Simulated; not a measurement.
# CH2LiS2: results and run times by method

CH2LiS2 has 6 atoms, and is taken here as neutral and with spin multiplicity 2. A run at the r²SCAN-D4/def2-SVP level (69 basis functions) finished in 6.3 s, on 1 thread of an Arm Neoverse V1. Every run below took under ten seconds.

Neighbour distances include: C–S 1.65 to 1.66 Å, Li–S 2.34 Å, Li–C 2.41 Å, C–H 1.09 Å. Single points, computed with an electronic-structure code. Settings: unrestricted. Each run used 1 thread of an Arm Neoverse V1.
- r²SCAN-D4 (def2-SVP, 69 functions; no search from other starts): 6.3 s; energy −842.76788 hartree
- HF (STO-3G, 30 functions): 1.4 s; energy −832.20723 hartree

No ratio is drawn from the two times, since the runs differ in settings. ⟨S²⟩ of the unrestricted determinant reaches 1.18, against 0.75 for a pure spin state.

The r²SCAN-D4/def2-SVP run was launched with `dft run input.yaml --threads 1 --pin off --max-ram 2610MiB --events-out events.jsonl --progress --plain --runs-dir runs`.

Each time is the wall time of a single run on a host shared with other jobs, which makes it rough. The times of the program are those of a development build of December 2026. Unless noted, its times include a search for a lower state from other starts. The results hold for the settings shown, and need not be converged.
